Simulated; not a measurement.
Ga2BOF at 3 levels of theory: results, times and hardware

Ga2BOF has 5 atoms, and is taken here as neutral and with spin multiplicity 1. A run at the CCSD(T)/def2-SVP level (106 basis functions) took 49 s, on 1 thread of an AMD EPYC (Zen 3). Every run below took under a minute.

Neighbour distances: Ga–F 2.02 to 2.06 Å, Ga–O 2.19 Å, Ga–B 2.45 Å, B–O 1.24 Å. Single points, run with an electronic-structure code. Hardware for each run: 1 thread of an AMD EPYC (Zen 3).

Method   Basis                       Energy (hartree)  Correlation energy (hartree)  HOMO–LUMO gap (eV)  Dipole (D)  Wall time  Notes
PBE0     def2-TZVPD (225 functions)  −4049.10650       –                             4.61                0.82        46 s       also forces
MP2      def2-TZVPP (189 functions)  −4046.65885       −0.97131                      –                   –           24 s       21 frozen orbitals
CCSD(T)  def2-SVP (106 functions)    −4045.80053       −0.85472                      –                   –           49 s       21 frozen orbitals

No ratio to PBE0/def2-TZVPD is drawn for MP2/def2-TZVPP or CCSD(T)/def2-SVP, since the runs differ in settings.

The CCSD(T)/def2-SVP run was launched with:
    dft run input.yaml --threads 1 --pin off --max-ram 2610MiB --events-out events.jsonl --progress --plain --runs-dir runs

Times are wall-clock times, each measured once on a host shared with other jobs, which makes it rough. The times of the program are those of a development build of December 2026. Unless noted, its times include a search for a lower state from other starts. Results belong to these settings; their convergence is not shown here.
